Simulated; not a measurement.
# Timings for C5: PBE, B2PLYP and more

C5 has 5 atoms, and is taken here with a charge of +1 and with spin multiplicity 2. A run at the B2PLYP/def2-TZVP level (155 basis functions) finished in 2.6 s, on 4 threads of an Arm Neoverse V2, building on an earlier run.

Neighbour distances: C–C 1.35 to 1.65 Å. Single points, computed with an electronic-structure code. Settings: def2-TZVP (155 functions); unrestricted; no search from other starts; started from an earlier run. Hardware for each run: 4 threads of an Arm Neoverse V2.

| Method | Energy (hartree) | Wall time | Notes |
| --- | --- | --- | --- |
| BLYP-D4 | −189.76454 | 2.3 s |  |
| PBE-D4 | −189.57770 | 2.4 s | also forces |
| r²SCAN-D4 | −189.69287 | 3.4 s |  |
| PBE0-D4 | −189.56173 | 2.5 s |  |
| B2PLYP | −189.62387 | 2.6 s | 5 frozen orbitals |

No ratio to PBE-D4 is drawn for r²SCAN-D4, PBE0-D4 or B2PLYP, since the runs differ in settings. ⟨S²⟩ of the unrestricted determinant reaches 1.60, against 0.75 for a pure spin state.

The B2PLYP run was launched with `dft run in.yaml --threads 4 --pin off --events-out ev --progress --plain --max-ram 3916MiB`.

Times are wall-clock times, each measured once on a shared host, where other jobs can slow it. The program was a development build of December 2026, and later builds may differ in speed. The results hold for the settings shown, and need not be converged.
